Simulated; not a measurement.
# Yb2TiZnC2: results and run times by method

The system is a crystal of composition Yb2TiZnC2. A run at the r²SCAN level (6 atoms, 12×12×4 k mesh) took 2.5 min, on 1 thread of an Arm Neoverse N1. Every run below took under five minutes.

Cell: 6 atoms, space group P-3m1, edges of 3.276, 3.276 and 10.517 Å, angles of 90°, 90° and 120°, 16.30 Å³ per atom. Single points with forces and stress, computed with an electronic-structure code. Settings: a 12×12×4 k mesh; no spin polarisation. Each run used 1 thread of an Arm Neoverse N1.

| Method | Basis | Gap (eV) | Pressure (GPa) | Largest force (eV/Å) | Wall time | Notes |
| --- | --- | --- | --- | --- | --- | --- |
| PBE | PAW, 420 eV | none | 0.0 | 0.005 | 3.4 min | also bands on a path, DOS, Bader charges, populations and fields on a grid |
| r²SCAN | PAW, 500 eV | none | −1.3 | 0.107 | 2.5 min |  |

No cost ratio is given, since the runs differ in settings.

The r²SCAN run was launched with `dft run input.yaml --threads 1 --pin off --max-ram 2560MiB --backend cpu --events-out ev --progress --plain --runs-dir out`.

Each time is the wall time of a single run on a shared host, where other jobs can slow it. The times of the program are those of a development build of December 2026. Results belong to these settings; their convergence is not shown here.
